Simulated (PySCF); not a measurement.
# C8H14 at 2 levels of theory: results, times and hardware

C8H14 (SMILES CC=CCCC=CC) has 22 atoms, and is taken here as neutral and with spin multiplicity 1. An NMR calculation at the PBE0/pcSseg-1 level (206 basis functions) needed 41 s in PySCF, on 1 thread of an Arm Neoverse V1. Every run below took under a minute.

Neighbour distances: C–C 1.32 to 1.54 Å, C–H 1.08 to 1.09 Å. NMR calculations, run with PySCF 2.14.0 (with in-house routines). Settings: pcSseg-1 (206 functions); density fitting. Each run used 1 thread of an Arm Neoverse V1.
- B97-2 (continuum solvent, methanol): 30 s; mean C shielding 104.5 ppm, mean H shielding 28.72 ppm, HOMO–LUMO gap 7.13 eV
- PBE0 (also field gradients): 41 s; mean C shielding 103.6 ppm, mean H shielding 28.68 ppm, HOMO–LUMO gap 7.42 eV

No cost ratio is given, since the runs differ in settings.

Each time is the wall time of a single run on a host shared with other jobs, which makes it rough. The results hold for the settings shown, and need not be converged.
